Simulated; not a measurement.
# Timings for C2H8SSn: PBE, CCSD(T) and more

C2H8SSn (SMILES CS[CH2][SnH3]) has 12 atoms, and is taken here as neutral and with spin multiplicity 1. A run at the CCSD(T)/def2-TZVPP level (266 basis functions) needed 3.6 min, on 4 threads of an Arm Neoverse V2.

Neighbour distances: Sn–C 2.16 Å, C–S 1.79 to 1.80 Å, Sn–H 1.70 to 1.71 Å, C–H 1.09 Å. Single points, run with an electronic-structure code. Settings: core potential. Each one ran with 4 threads of an Arm Neoverse V2.

| Method | Basis | Energy (hartree) | Correlation energy (hartree) | HOMO–LUMO gap (eV) | Dipole (D) | Wall time | Notes |
| --- | --- | --- | --- | --- | --- | --- | --- |
| PBE-D4 | def2-TZVPP (266 functions) | −693.24096 | – | 4.50 | 1.70 | 2.5 s | also forces |
| r²SCAN-D4 | def2-TZVPP (266 functions) | −693.53164 | – | 5.13 | 1.77 | 4.7 s | also forces |
| B3LYP-D4 | def2-TZVPP (266 functions) | −693.64384 | – | 6.01 | 1.70 | 7.0 s | also forces |
| PBE0-D4 | def2-TZVPP (266 functions) | −693.30200 | – | 6.47 | – | 3.1 s |  |
| ωB97X-V | def2-TZVPP (266 functions) | −693.43108 | – | 10.58 | – | 7.5 s |  |
| B2PLYP | def2-TZVPP (266 functions) | −693.10830 | – | – | – | 7.0 s | 11 frozen orbitals |
| MP2 | def2-QZVPP (506 functions) | −692.42418 | −1.12350 | – | – | 22 s | 11 frozen orbitals |
| CCSD(T) | def2-TZVPP (266 functions) | −692.23721 | −0.95373 | – | – | 3.6 min | 11 frozen orbitals |

With matching settings and hardware, r²SCAN-D4/def2-TZVPP took about 1.9 times as long as PBE-D4/def2-TZVPP, and B3LYP-D4/def2-TZVPP about 2.8 times. No ratio to PBE-D4/def2-TZVPP is drawn for the other higher levels, since the runs differ in settings.

Neighbour distances at the start: Sn–C 2.19 Å, C–S 1.81 to 1.82 Å, Sn–H 1.73 Å, C–H 1.11 Å. Geometry optimisations, computed with an electronic-structure code. Settings: core potential.

| Method | Basis | Energy (hartree) | Dipole (D) | Wall time | Hardware |
| --- | --- | --- | --- | --- | --- |
| r²SCAN-D4 | def2-SVP (112 functions) | −693.28868 | 1.70 | 56 s | 1 thread, Arm Neoverse V1 |
| PBE0-D4 | def2-TZVP (197 functions) | −693.29961 | 1.75 | 21 s | 4 threads, Arm Neoverse V2 |

No cost ratio is given, since the runs differ in hardware and settings.

The CCSD(T)/def2-TZVPP run was launched with `dft run in.yaml --threads 4 --pin off --events-out ev --progress --plain --max-ram 10444MiB`.

Times are wall-clock times, each measured once on a host shared with other jobs, which makes it rough. The program was a development build of December 2026, and later builds may differ in speed. Unless noted, its times include a search for a lower state from other starts. Results belong to these settings; their convergence is not shown here.
